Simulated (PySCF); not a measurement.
# C4H7F3Si: results and run times by method

C4H7F3Si (SMILES C[SiH]1CC1C(F)(F)F) has 15 atoms, and is taken here as neutral and with spin multiplicity 1. An NMR calculation at the PBE0/pcSseg-1 level (178 basis functions) finished in 39 s in PySCF, on 1 thread of an Arm Neoverse N1.

Neighbour distances include: Si–C 1.86 to 1.87 Å, C–F 1.34 to 1.35 Å, C–C 1.49 to 1.54 Å, Si–H 1.49 Å. TDDFT calculation with polarisability, computed with PySCF 2.14.0 (with in-house routines). Settings: def2-SVPD (229 functions); density fitting; continuum solvent, benzene. CAM-B3LYP (6 singlets) took 86 s on 1 thread of an Arm Neoverse N1. Result: lowest singlet excitation 6.87 eV, HOMO–LUMO gap 9.82 eV.

The geometry is the same as above. NMR calculation, computed with PySCF 2.14.0 (with in-house routines). Settings: pcSseg-1 (178 functions); density fitting; continuum solvent, cyclohexane. PBE0 took 39 s on 1 thread of an Arm Neoverse N1. Result: mean C shielding 150.9 ppm, mean H shielding 30.18 ppm, HOMO–LUMO gap 7.92 eV.

Times are wall-clock times, each measured once on a shared host, where other jobs can slow it. Results belong to these settings; their convergence is not shown here.
